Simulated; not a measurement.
How long does CCSD(T) take for C3H3FLi?

C3H3FLi (SMILES C=C=[CH][Li-][F]) has 8 atoms, and is taken here with a charge of −1 and with spin multiplicity 1. A run at the CCSD(T)/def2-SVPD level (119 basis functions) finished in 67 s, on 2 threads of an AMD EPYC (Zen 3).

Neighbour distances: C–C 1.30 to 1.34 Å, Li–F 1.68 Å, Li–C 2.10 Å, C–H 1.10 Å. Single points, computed with an electronic-structure code. Each one ran with 2 threads of an AMD EPYC (Zen 3).

Method   Basis                        Energy (hartree)  Correlation energy (hartree)  HOMO–LUMO gap (eV)  Wall time  Notes
PBE0     def2-TZVPD (195 functions)   −223.35860        –                             4.84                12 s       also forces
MP2      def2-TZVPPD (224 functions)  −223.14396        −0.80280                      –                   19 s       4 frozen orbitals
CCSD(T)  def2-SVPD (119 functions)    −222.79110        −0.69685                      –                   67 s       4 frozen orbitals

No ratio to PBE0/def2-TZVPD is drawn for MP2/def2-TZVPPD or CCSD(T)/def2-SVPD, since the runs differ in settings.

The CCSD(T)/def2-SVPD run was launched with:
    dft run input.yaml --threads 2 --pin off --max-ram 4350MiB --events-out events.jsonl --progress --plain --runs-dir runs

Each time is the wall time of a single run on a shared host, where other jobs can slow it. The times of the program are those of a development build of December 2026. Unless noted, its times include a search for a lower state from other starts. Results belong to these settings; their convergence is not shown here.
